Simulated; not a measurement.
Al2SiH5F: results and run times by method

Al2SiH5F has 9 atoms, and is taken here as neutral and with spin multiplicity 1. A run at the r²SCAN-D4/def2-SVP level (93 basis functions) finished in 4.8 s, on 1 thread of an Intel Xeon at 2.5 GHz (Skylake/Cascade Lake). Every run below took under ten seconds.

Neighbour distances include: Al–Si 2.47 to 2.52 Å, Al–Al 2.64 Å, Al–F 1.65 Å, Si–H 1.54 Å. Single points, computed with an electronic-structure code. Each one ran with 1 thread of an Intel Xeon at 2.5 GHz (Skylake/Cascade Lake).

Method     Basis                    Energy (hartree)  Wall time  Notes
r²SCAN-D4  def2-SVP (93 functions)  −876.71975        4.8 s      no search from other starts
HF         STO-3G (37 functions)    −864.45223        0.67 s

No ratio is drawn from the two times, since the runs differ in settings.

The r²SCAN-D4/def2-SVP run was launched with:
    dft run input.yaml --threads 1 --pin off --max-ram 2610MiB --events-out events.jsonl --progress --plain --runs-dir runs

Each time is the wall time of a single run on a host shared with other jobs, which makes it rough. The times of the program are those of a development build of December 2026. Unless noted, its times include a search for a lower state from other starts. Results belong to these settings; their convergence is not shown here.
